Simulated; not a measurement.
# The cost of calculations on C3H10BNO

C3H10BNO (SMILES CCNB(C)O) has 16 atoms, and is taken here as neutral and with spin multiplicity 1. A run at the CCSD(T)/def2-SVP level (134 basis functions) needed 19 s, on 4 threads of an Arm Neoverse V1.

Neighbour distances include: C–N 1.45 Å, B–O 1.38 Å, C–C 1.53 Å, B–N 1.42 Å. Single points, computed with an electronic-structure code. Hardware for each run: 4 threads of an Arm Neoverse V1.

| Method | Basis | Energy (hartree) | Correlation energy (hartree) | Wall time | Notes |
| --- | --- | --- | --- | --- | --- |
| MP2 | def2-TZVPP (326 functions) | −274.72179 | −1.08093 | 6.0 s | 6 frozen orbitals |
| CCSD(T) | def2-SVP (134 functions) | −274.29409 | −0.96346 | 19 s | 6 frozen orbitals |

No ratio is drawn from the two times, since the runs differ in settings.

Another geometry was used too. Neighbour distances include: C–N 1.44 Å, B–O 1.36 Å, C–C 1.53 Å, B–N 1.41 Å. Single point, computed with an electronic-structure code. Settings: def2-SVP (134 functions); no search from other starts. r²SCAN-D4 took 1.6 s on 4 threads of an Arm Neoverse V1. Result: energy −274.90268 hartree.

The CCSD(T)/def2-SVP run was launched with `dft run input.yaml --threads 4 --pin off --max-ram 7830MiB --events-out events.jsonl --progress --plain --runs-dir runs`.

Times are wall-clock times, each measured once on a shared host, where other jobs can slow it. The times of the program are those of a development build of December 2026. Unless noted, its times include a search for a lower state from other starts. Results belong to these settings; their convergence is not shown here.
